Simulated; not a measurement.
# LiB7: results and run times by method

LiB7 has 8 atoms, and is taken here with a charge of −1 and with spin multiplicity 2. A run at the CCSD(T)/def2-SVPD level (152 basis functions) needed 84 s, on 4 threads of an Arm Neoverse V1, building on an earlier run. Every run below took under five minutes.

Neighbour distances: B–B 1.57 to 1.90 Å, Li–B 2.12 to 2.35 Å. Single points, run with an electronic-structure code. Settings: unrestricted; no search from other starts. Each run used 4 threads of an Arm Neoverse V1.

| Method | Basis | Energy (hartree) | Correlation energy (hartree) | Wall time | Notes |
| --- | --- | --- | --- | --- | --- |
| PBE-D4 | def2-TZVPD (276 functions) | −181.07644 | – | 22 s | started from an earlier run; also forces |
| B97M-V | def2-TZVPD (276 functions) | −181.48716 | – | 3.0 min | started from an earlier run |
| r²SCAN-D4 | def2-TZVPD (276 functions) | −181.24561 | – | 43 s | started from an earlier run |
| HF | STO-3G (40 functions) | −177.44864 | – | 0.25 s |  |
| B3LYP-D4 | def2-TZVPD (276 functions) | −181.35709 | – | 29 s | started from an earlier run |
| PBE0-D4 | def2-TZVPD (276 functions) | −181.09746 | – | 58 s | started from an earlier run |
| ωB97X-V | def2-TZVPD (276 functions) | −181.27724 | – | 82 s | started from an earlier run |
| MP2 | def2-TZVPD (276 functions) | −180.75002 | −0.75073 | 18 s | 7 frozen orbitals; started from an earlier run |
| CCSD(T) | def2-SVPD (152 functions) | −180.53197 | −0.70916 | 84 s | 7 frozen orbitals; started from an earlier run |

No ratio to PBE-D4/def2-TZVPD is drawn for the higher levels, since the runs differ in settings. The highest filled level lies above zero in at least one run, where the extra charge is then held only by the finite basis. ⟨S²⟩ of the unrestricted determinant reaches 2.14, against 0.75 for a pure spin state. The T1 diagnostic reaches 0.073, so coupled cluster is less dependable here than usual.

The CCSD(T)/def2-SVPD run was launched with `dft run in.yaml --threads 4 --pin off --events-out ev --progress --plain --max-ram 4787MiB`.

Times are wall-clock times, each measured once on a shared host, where other jobs can slow it. The program was a development build of December 2026, and later builds may differ in speed. Results belong to these settings; their convergence is not shown here.
